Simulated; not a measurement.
# C6H12O2: results and run times by method

C6H12O2 has 20 atoms, and is taken here as neutral and with spin multiplicity 1. A run at the CCSD(T)/def2-TZVP level (312 basis functions) needed 3.6 min, on 8 threads of an AMD EPYC 9R45 (Zen 5).

Neighbour distances: C–O 1.25 to 1.26 Å, C–C 1.41 to 1.51 Å, C–H 1.10 to 1.30 Å. No bond of normal length joins C2H3O2 and C4H9, which come within 1.32 Å. The geometry comes from a search for a transition state. Single points, run with an electronic-structure code. Each run used 8 threads of an AMD EPYC 9R45 (Zen 5).

| Method | Basis | Energy (hartree) | Dipole (D) | Wall time | Notes |
| --- | --- | --- | --- | --- | --- |
| LDA | def2-TZVPP | −383.15135 | 1.92 | 1.4 s | also forces |
| PBE-D4 | def2-TZVPP | −385.96744 | 1.94 | 1.7 s | also forces |
| B97M-V | def2-TZVPP | −386.39197 | 2.20 | 5.1 s | also forces |
| r²SCAN-D4 | def2-TZVPP | −386.21906 | 2.10 | 2.5 s | also forces |
| B3LYP-D4 | def2-TZVPP | −386.46325 | 2.24 | 3.4 s | also forces |
| PBE0-D4 | def2-TZVPP | −385.98760 | 2.27 | 3.3 s | also forces |
| ωB97M-V | def2-TZVPP | −386.25171 | 2.43 | 6.4 s | also forces |
| B2PLYP | def2-TZVPP | −386.10310 | – | 4.3 s |  |
| MP2 | def2-TZVPP | −385.51953 | – | 3.5 s |  |
| CCSD(T) | def2-TZVP (312 functions) | −385.60802 | – | 3.6 min |  |

At the same numerical settings on the same kind of machine, r²SCAN-D4/def2-TZVPP took about 1.4 times as long as PBE-D4/def2-TZVPP, and ωB97M-V/def2-TZVPP about 3.7 times. No ratio to PBE-D4/def2-TZVPP is drawn for B2PLYP/def2-TZVPP, MP2/def2-TZVPP or CCSD(T)/def2-TZVP, since the runs differ in settings.

The CCSD(T)/def2-TZVP run was launched with `dft run input.yaml --threads 8 --pin off --max-ram 18432MiB --backend cpu --events-out ev --progress --plain --runs-dir out`.

Times are wall-clock times, each measured once on a host shared with other jobs, which makes it rough. The times of the program are those of a development build of December 2026. Unless noted, its times include a search for a lower state from other starts. The results hold for the settings shown, and need not be converged.
